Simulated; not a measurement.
# C2H6B2Cl4S2 at 3 levels of theory: results, times and hardware

C2H6B2Cl4S2 has 16 atoms, and is taken here as neutral and with spin multiplicity 3, which need not be its ground state. A run at the PBE0-D4/def2-TZVP level (382 basis functions) needed 8.5 s, on one NVIDIA H100 GPU and 2 threads of an AMD EPYC 7R13 (Zen 3). Every run below took under ten seconds.

Neighbour distances: B–Cl 1.80 to 1.81 Å, C–S 1.83 Å, B–S 2.01 Å, C–H 1.11 Å. Single points, run with an electronic-structure code. Settings: def2-TZVP (382 functions); unrestricted; no search from other starts. Each one ran with one NVIDIA H100 GPU and 2 threads of an AMD EPYC 7R13 (Zen 3).
- PBE-D4 (started from an earlier run): 8.5 s; energy −2765.63195 hartree
- r²SCAN-D4 (started from an earlier run): 6.0 s; energy −2766.63569 hartree
- PBE0-D4: 8.5 s; energy −2765.84968 hartree

No ratio to PBE-D4 is drawn for r²SCAN-D4 or PBE0-D4, because of different settings or a start from an earlier run.

The PBE0-D4 run was launched with `dft run in.yaml --threads 2 --pin off --events-out ev --progress --plain --max-ram 22528MiB --backend cuda --devices 0, --max-vram 18GiB`.

Each time is the wall time of a single run on a host shared with other jobs, which makes it rough. Other jobs may have used the GPU too. The times of the program are those of a development build of December 2026. Results belong to these settings; their convergence is not shown here.
